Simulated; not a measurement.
# The cost of calculations on Tl3

Tl3 has 3 atoms, and is taken here as neutral and with spin multiplicity 4, which need not be its ground state. A run at the CCSD(T)/def2-SVP level (78 basis functions) took 4.9 s, on 4 threads of an Arm Neoverse V2, building on an earlier run.

Neighbour distances: Tl–Tl 3.09 Å. Single points, computed with an electronic-structure code. Settings: unrestricted; no search from other starts; core potential; started from an earlier run. Each one ran with 4 threads of an Arm Neoverse V2.

| Method | Basis | Energy (hartree) | Correlation energy (hartree) | Wall time | Notes |
| --- | --- | --- | --- | --- | --- |
| LDA | def2-TZVP (150 functions) | −516.88198 | – | 1.2 s |  |
| PBE-D4 | def2-TZVP (150 functions) | −517.71167 | – | 2.7 s |  |
| r²SCAN-D4 | def2-TZVP (150 functions) | −517.83442 | – | 6.5 s |  |
| CAM-B3LYP-D4 | def2-TZVP (150 functions) | −517.47329 | – | 11 s |  |
| PBE0-D4 | def2-TZVP (150 functions) | −517.59329 | – | 4.0 s |  |
| r²SCANh-D4 | def2-TZVP (150 functions) | −517.76177 | – | 8.5 s |  |
| PBE-QIDH | def2-TZVP (150 functions) | −516.90482 | – | 9.0 s | 12 frozen orbitals |
| MP2 | def2-TZVP (150 functions) | −515.67657 | −1.08980 | 4.1 s | 12 frozen orbitals |
| RPA@PBE | def2-TZVP (150 functions) | −515.89148 | −1.35808 | 6.0 s | 12 frozen orbitals |
| CCSD(T) | def2-SVP (78 functions) | −514.82339 | −0.24369 | 4.9 s | 12 frozen orbitals |

No ratio to PBE-D4/def2-TZVP is drawn for the higher levels, because of different settings or a start from an earlier run.

The CCSD(T)/def2-SVP run was launched with `dft run in.yaml --threads 4 --pin off --events-out ev --progress --plain --max-ram 3916MiB`.

Times are wall-clock times, each measured once on a host shared with other jobs, which makes it rough. The program was a development build of December 2026, and later builds may differ in speed. The results hold for the settings shown, and need not be converged.
